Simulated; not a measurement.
# Timings for Ag5Te2: LDA, RPA@PBE and more

Ag5Te2 has 7 atoms, and is taken here with a charge of +1 and with spin multiplicity 1. A run at the RPA@PBE/def2-TZVP level (300 basis functions) finished in 44 s, on 4 threads of an Arm Neoverse V1, building on an earlier run.

Neighbour distances: Ag–Te 2.65 to 3.06 Å, Ag–Ag 2.80 to 3.09 Å. Single points, computed with an electronic-structure code. Settings: no search from other starts. Each one ran with 4 threads of an Arm Neoverse V1.

| Method | Basis | Energy (hartree) | Correlation energy (hartree) | HOMO–LUMO gap (eV) | Wall time | Notes |
| --- | --- | --- | --- | --- | --- | --- |
| LDA | def2-TZVP (300 functions) | −1269.03546 | – | 1.08 | 5.5 s | core potential; started from an earlier run |
| revPBE-D4 | def2-TZVP (300 functions) | −1271.45981 | – | 1.15 | 11 s | core potential; started from an earlier run |
| r²SCAN-D4 | def2-TZVP (300 functions) | −1271.51752 | – | 1.36 | 21 s | core potential; started from an earlier run |
| HF | STO-3G (189 functions) | −38827.28177 | – | 7.51 | 29 s |  |
| PBE0-D4 | def2-TZVP (300 functions) | −1271.06202 | – | 2.66 | 22 s | core potential; started from an earlier run |
| r²SCANh-D4 | def2-TZVP (300 functions) | −1271.41244 | – | 1.95 | 31 s | core potential; started from an earlier run |
| MP2 | def2-TZVP (300 functions) | −1267.96768 | −3.35057 | – | 27 s | 8 frozen orbitals; core potential; started from an earlier run |
| RPA@PBE | def2-TZVP (300 functions) | −1268.73265 | −4.27960 | – | 44 s | 8 frozen orbitals; core potential; started from an earlier run |

No ratio to LDA/def2-TZVP is drawn for the higher levels, because of a start from an earlier run.

The RPA@PBE/def2-TZVP run was launched with `dft run in.yaml --threads 4 --pin off --events-out ev --progress --plain --max-ram 4787MiB`.

Times are wall-clock times, each measured once on a shared host, where other jobs can slow it. The times of the program are those of a development build of December 2026. The results hold for the settings shown, and need not be converged.
